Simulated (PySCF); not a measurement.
# Timings for C3H7ClNa: PBE0, B3LYP and more

C3H7ClNa has 12 atoms, and is taken here with a charge of +1 and with spin multiplicity 1. A run at the B3LYP-D3(BJ)/def2-TZVP level (204 basis functions) took 9.6 s in PySCF, on 1 thread of an Arm Neoverse V1.

Neighbour distances: Na–Cl 2.62 Å, C–Cl 1.83 Å, C–C 1.51 to 1.52 Å, C–H 1.10 to 1.11 Å. Single points, computed with PySCF 2.14.0 (with in-house routines). Settings: def2-TZVP (204 functions); density fitting. Each run used 1 thread of an Arm Neoverse V1.

| Method | Energy (hartree) | HOMO–LUMO gap (eV) | Wall time |
| --- | --- | --- | --- |
| B3LYP-D3(BJ) | −740.95795 | 6.79 | 9.6 s |
| LC-ωPBE | −740.64369 | 11.79 | 19 s |
| PBE0-D3(BJ) | −740.51508 | 7.43 | 8.4 s |

Each time is the wall time of a single run on a shared host, where other jobs can slow it. The results hold for the settings shown, and need not be converged.
